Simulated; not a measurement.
The cost of calculations on CH2ClNOSi

CH2ClNOSi (SMILES O[SiH]1N=C1Cl) has 7 atoms, and is taken here as neutral and with spin multiplicity 1. A run at the CCSD(T)/def2-TZVPP level (205 basis functions) finished in 57 s, on 2 threads of an Intel Xeon at 2.6 GHz.

Neighbour distances include: C–Cl 1.72 Å, Si–O 1.62 Å, Si–N 1.77 Å, Si–C 1.76 Å. Single points, run with an electronic-structure code. Each one ran with 2 threads of an Intel Xeon at 2.6 GHz.

Method     Basis                       Energy (hartree)  Correlation energy (hartree)  HOMO–LUMO gap (eV)  Dipole (D)  Wall time  Notes
LDA        def2-TZVPP (205 functions)  −915.11447        –                             3.68                –           2.0 s
revPBE-D4  def2-TZVPP (205 functions)  −918.90365        –                             3.80                –           2.4 s
B97M-V     def2-TZVPP (205 functions)  −918.85499        –                             4.41                –           7.5 s
r²SCAN-D4  def2-TZVPP (205 functions)  −918.93708        –                             4.20                2.11        4.7 s      also forces
HSE06-D4   def2-TZVPP (205 functions)  −918.59912        –                             5.35                –           3.4 s
LC-ωPBE    def2-TZVPP (205 functions)  −918.74376        –                             11.20               –           2.7 s
PBE0-D4    def2-TZVPP (205 functions)  −918.62128        –                             6.13                –           3.0 s
B2PLYP     def2-TZVPP (205 functions)  −918.70931        –                             –                   –           5.5 s      13 frozen orbitals
MP2        def2-QZVPP (371 functions)  −917.86076        −0.95732                      –                   –           16 s       13 frozen orbitals
RPA@PBE    def2-TZVPP (205 functions)  −918.20773        −1.39826                      –                   –           4.4 s      13 frozen orbitals
CCSD(T)    def2-TZVPP (205 functions)  −917.82669        −0.95315                      –                   –           57 s       13 frozen orbitals

On like hardware and at like settings, B2PLYP/def2-TZVPP took about 2.8 times as long as LDA/def2-TZVPP, RPA@PBE/def2-TZVPP about 2.2 times and CCSD(T)/def2-TZVPP about 29 times. No ratio to LDA/def2-TZVPP is drawn for r²SCAN-D4/def2-TZVPP or MP2/def2-QZVPP, since the runs differ in settings.

The CCSD(T)/def2-TZVPP run was launched with:
    dft run in.yaml --threads 2 --pin off --events-out ev --progress --plain --max-ram 4352MiB

Each time is the wall time of a single run on a host shared with other jobs, which makes it rough. The program was a development build of December 2026, and later builds may differ in speed. Unless noted, its times include a search for a lower state from other starts. The results hold for the settings shown, and need not be converged.
